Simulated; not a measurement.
# How long does r²SCAN take for C2H3F2O?

C2H3F2O (SMILES FC1[OH+]C1F) has 8 atoms, and is taken here with a charge of +1 and with spin multiplicity 1. A run at the r²SCAN-D4/def2-SVP level (85 basis functions) finished in 4.2 s, on 1 thread of an AMD EPYC (Zen 3). Every run below took under ten seconds.

Neighbour distances include: C–F 1.31 Å, C–O 1.46 Å, C–C 1.48 Å, O–H 0.99 Å. Single points, run with an electronic-structure code. Hardware for each run: 1 thread of an AMD EPYC (Zen 3).

| Method | Basis | Energy (hartree) | Wall time | Notes |
| --- | --- | --- | --- | --- |
| r²SCAN-D4 | def2-SVP (85 functions) | −352.10461 | 4.2 s | no search from other starts |
| HF | STO-3G (28 functions) | −346.19130 | 0.74 s |  |

No ratio is drawn from the two times, since the runs differ in settings.

The r²SCAN-D4/def2-SVP run was launched with `dft run input.yaml --threads 1 --pin off --max-ram 2610MiB --events-out events.jsonl --progress --plain --runs-dir runs`.

Times are wall-clock times, each measured once on a host shared with other jobs, which makes it rough. The times of the program are those of a development build of December 2026. Unless noted, its times include a search for a lower state from other starts. Results belong to these settings; their convergence is not shown here.
